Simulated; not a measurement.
# C2H8BClO at 5 levels of theory: results, times and hardware

C2H8BClO (SMILES CC.OBCl) has 13 atoms, and is taken here as neutral and with spin multiplicity 1. A run at the MP2/def2-TZVP level (209 basis functions) finished in 11 s, on 1 thread of an Intel Xeon at 2.7 GHz. Every run below took under a minute.

Neighbour distances include: B–Cl 1.73 Å, B–O 1.32 Å, C–C 1.52 Å, O–H 0.96 Å. No bond of normal length joins C2H6 and BH2OCl, which come within 2.82 Å. Single points, computed with an electronic-structure code. Settings: def2-TZVP (209 functions). Each one ran with 1 thread of an Intel Xeon at 2.7 GHz.

| Method | Energy (hartree) | Correlation energy (hartree) | Wall time | Notes |
| --- | --- | --- | --- | --- |
| revPBE-D4 | −641.35027 | – | 4.2 s |  |
| B3LYP-D4 | −641.51522 | – | 6.0 s |  |
| ωB97X | −641.42547 | – | 21 s |  |
| ωB97X-V | −641.34930 | – | 21 s |  |
| MP2 | −640.49391 | −0.87343 | 11 s | 9 frozen orbitals |

With matching settings and hardware, B3LYP-D4 took about 1.4 times as long as revPBE-D4, and MP2 about 2.6 times.

The MP2 run was launched with `dft run input.yaml --threads 1 --pin off --max-ram 2610MiB --events-out events.jsonl --progress --plain --runs-dir runs`.

Each time is the wall time of a single run on a shared host, where other jobs can slow it. The times of the program are those of a development build of December 2026. Unless noted, its times include a search for a lower state from other starts. Results belong to these settings; their convergence is not shown here.
